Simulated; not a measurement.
Timings for CH7BOSSi: PBE, CCSD(T) and more

CH7BOSSi (SMILES CS[SiH2]BO) has 12 atoms, and is taken here as neutral and with spin multiplicity 1. A run at the CCSD(T)/def2-TZVPP level (275 basis functions) finished in 4.0 min, on 4 threads of an Arm Neoverse V1.

Neighbour distances include: Si–S 2.14 Å, C–S 1.82 Å, B–Si 2.03 Å, B–O 1.35 Å. Single points, computed with an electronic-structure code. Each run used 4 threads of an Arm Neoverse V1.

Method     Basis                       Energy (hartree)  Correlation energy (hartree)  HOMO–LUMO gap (eV)  Dipole (D)  Wall time  Notes
PBE-D4     def2-TZVPP (275 functions)  −829.71295        –                             3.22                2.17        3.2 s      also forces
r²SCAN-D4  def2-TZVPP (275 functions)  −830.07695        –                             3.70                2.22        6.5 s      also forces
B3LYP-D4   def2-TZVPP (275 functions)  −830.27508        –                             4.92                2.11        7.5 s      also forces
PBE0-D4    def2-TZVPP (275 functions)  −829.78909        –                             5.32                –           4.4 s
ωB97X-V    def2-TZVPP (275 functions)  −830.06211        –                             9.80                –           12 s
B2PLYP     def2-TZVPP (275 functions)  −829.84503        –                             –                   –           8.5 s      13 frozen orbitals
MP2        def2-QZVPP (521 functions)  −828.99842        −0.87938                      –                   –           41 s       13 frozen orbitals
CCSD(T)    def2-TZVPP (275 functions)  −829.00213        −0.91008                      –                   –           4.0 min    13 frozen orbitals

On like hardware and at like settings, r²SCAN-D4/def2-TZVPP took about 2.0 times as long as PBE-D4/def2-TZVPP, and B3LYP-D4/def2-TZVPP about 2.3 times. No ratio to PBE-D4/def2-TZVPP is drawn for the other higher levels, since the runs differ in settings.

The CCSD(T)/def2-TZVPP run was launched with:
    dft run in.yaml --threads 4 --pin off --events-out ev --progress --plain --max-ram 10444MiB

Each time is the wall time of a single run on a shared host, where other jobs can slow it. The program was a development build of December 2026, and later builds may differ in speed. Unless noted, its times include a search for a lower state from other starts. Results belong to these settings; their convergence is not shown here.
